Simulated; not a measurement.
# CH3NNaSe: results and run times by method

CH3NNaSe has 7 atoms, and is taken here with a charge of −1 and with spin multiplicity 1. A run at the r²SCAN-D4/def2-SVPD level (123 basis functions) took 2.9 s, on 2 threads of an Arm Neoverse V1.

Neighbour distances include: Na–Se 2.94 Å, N–Se 1.85 Å, Na–N 2.47 Å, C–N 1.26 Å. Single points, run with an electronic-structure code. Each one ran with 2 threads of an Arm Neoverse V1.
- r²SCAN-D4 (def2-SVPD, 123 functions; no search from other starts): 2.9 s; energy −2658.00853 hartree
- HF (STO-3G, 40 functions): 0.18 s; energy −2626.07513 hartree

No ratio is drawn from the two times, since the runs differ in settings.

The r²SCAN-D4/def2-SVPD run was launched with `dft run input.yaml --threads 2 --pin off --max-ram 4350MiB --events-out events.jsonl --progress --plain --runs-dir runs`.

Times are wall-clock times, each measured once on a host shared with other jobs, which makes it rough. The times of the program are those of a development build of December 2026. Unless noted, its times include a search for a lower state from other starts. The results hold for the settings shown, and need not be converged.
